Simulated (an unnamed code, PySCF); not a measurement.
# The cost of calculations on CH5CdN

CH5CdN has 8 atoms, and is taken here as neutral and with spin multiplicity 1. A run at the CCSD(T)/def2-TZVPP level (188 basis functions) needed 92 s in the unnamed code, on 4 threads of an Intel Xeon at 2.5 GHz, building on an earlier run.

Neighbour distances: Cd–N 2.04 Å, Cd–C 2.11 Å, N–H 1.02 Å, C–H 1.10 Å. Single points, run with the unnamed code. Settings: no search from other starts. Each run used 4 threads of an Intel Xeon at 2.5 GHz.

| Method | Basis | Energy (hartree) | Correlation energy (hartree) | HOMO–LUMO gap (eV) | Dipole (D) | Wall time | Notes |
| --- | --- | --- | --- | --- | --- | --- | --- |
| PBE-D4 | def2-TZVP (132 functions) | −263.54054 | – | 4.20 | – | 1.6 s | core potential; started from an earlier run |
| revPBE-D4 | def2-TZVP (132 functions) | −263.69580 | – | 4.19 | – | 2.0 s | core potential; started from an earlier run |
| B97M-V | def2-TZVP (132 functions) | −263.63957 | – | 4.48 | – | 6.0 s | core potential; started from an earlier run |
| r²SCAN-D4 | def2-TZVP (132 functions) | −263.65869 | – | 4.76 | 1.33 | 3.4 s | core potential; started from an earlier run; also forces |
| HF | STO-3G (42 functions) | −5505.66558 | – | 15.59 | – | 0.66 s |  |
| B3LYP-D4 | def2-TZVP (132 functions) | −263.72867 | – | 5.70 | – | 2.3 s | core potential; started from an earlier run |
| PBE0-D4 | def2-TZVP (132 functions) | −263.53718 | – | 6.23 | – | 2.0 s | core potential; started from an earlier run |
| ωB97M-V | def2-TZVP (132 functions) | −263.53947 | – | 9.98 | – | 6.5 s | core potential; started from an earlier run |
| B2PLYP | def2-TZVP (132 functions) | −263.42511 | – | – | – | 4.4 s | 2 frozen orbitals; core potential; started from an earlier run |
| MP2 | def2-TZVP (132 functions) | −263.01845 | −0.91674 | – | – | 1.8 s | 2 frozen orbitals; core potential; started from an earlier run |
| RPA@PBE | def2-TZVP (132 functions) | −263.38338 | −1.32348 | – | – | 3.3 s | 2 frozen orbitals; core potential; started from an earlier run |
| CCSD(T) | def2-TZVPP (188 functions) | −263.26476 | −1.15885 | – | – | 92 s | 2 frozen orbitals; core potential; started from an earlier run |

No ratio to PBE-D4/def2-TZVP is drawn for the higher levels, because of different settings or a start from an earlier run.

Another geometry was used too. Neighbour distances: Cd–N 2.02 Å, Cd–C 2.09 Å, N–H 1.01 Å, C–H 1.09 Å. Single points, run with PySCF 2.14.0. Each one ran with 1 thread of an Intel Xeon 6975P-C (Granite Rapids).

| Method | Basis | Energy (hartree) | Correlation energy (hartree) | HOMO–LUMO gap (eV) | Dipole (D) | Notes |
| --- | --- | --- | --- | --- | --- | --- |
| BP86 | def2-SVP (84 functions) | −263.61406 | – | 4.27 | 1.02 | core potential; also forces |
| HF | def2-SVP (84 functions) | −261.95243 | – | 11.68 | 1.36 | core potential; also forces |
| PBE0 | def2-SVP (84 functions) | −263.37978 | – | 6.23 | 1.14 | core potential; also forces |
| B2PLYP | 3-21G (64 functions) | −5536.84631 | – | – | – | 16 frozen orbitals |
| MP2 | def2-TZVP (132 functions) | −263.01936 | −0.91665 | – | – | 2 frozen orbitals; core potential; also forces |
| CCSD(T) | STO-3G (42 functions) | −5505.83570 | −0.16886 | – | – | 16 frozen orbitals |

At the same numerical settings on the same kind of machine, PBE0/def2-SVP took about as long as BP86/def2-SVP. No ratio to BP86/def2-SVP is drawn for B2PLYP/3-21G, MP2/def2-TZVP or CCSD(T)/STO-3G, since the runs differ in settings.

The CCSD(T)/def2-TZVPP run was launched with `dft run in.yaml --threads 4 --pin off --events-out ev --progress --plain --max-ram 3916MiB`.

Each time is the wall time of a single run on a host shared with other jobs, which makes it rough. The times of the unnamed code are those of a development build of December 2026. The results hold for the settings shown, and need not be converged.
